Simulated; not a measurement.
# How long does CCSD(T) take for C5H5F3O?

C5H5F3O (SMILES C=CC1(C(F)(F)F)CO1) has 14 atoms, and is taken here as neutral and with spin multiplicity 1. A run at the CCSD(T)/def2-SVP level (151 basis functions) took 4.7 min, on 2 threads of an AMD EPYC (Zen 3). Every run below took under five minutes.

Neighbour distances: C–F 1.34 to 1.35 Å, C–O 1.41 to 1.42 Å, C–C 1.33 to 1.52 Å, C–H 1.09 to 1.10 Å. Single points, run with an electronic-structure code. Each one ran with 2 threads of an AMD EPYC (Zen 3).
- MP2 (def2-TZVPP, 349 functions; 9 frozen orbitals): 84 s; energy −567.38507 hartree, correlation energy −1.77594 hartree
- CCSD(T) (def2-SVP, 151 functions; 9 frozen orbitals): 4.7 min; energy −566.40991 hartree, correlation energy −1.48051 hartree

No ratio is drawn from the two times, since the runs differ in settings.

Another geometry was used too. Neighbour distances: C–F 1.33 to 1.35 Å, C–O 1.39 to 1.40 Å, C–C 1.32 to 1.53 Å, C–H 1.08 Å. Single point, computed with an electronic-structure code. Settings: def2-SVP (151 functions); no search from other starts. r²SCAN-D4 took 11 s on 2 threads of an AMD EPYC (Zen 3). Result: energy −567.52990 hartree, HOMO–LUMO gap 5.85 eV.

The CCSD(T)/def2-SVP run was launched with `dft run input.yaml --threads 2 --pin off --max-ram 5220MiB --events-out events.jsonl --progress --plain --runs-dir runs`.

Times are wall-clock times, each measured once on a shared host, where other jobs can slow it. The program was a development build of December 2026, and later builds may differ in speed. Unless noted, its times include a search for a lower state from other starts. Results belong to these settings; their convergence is not shown here.
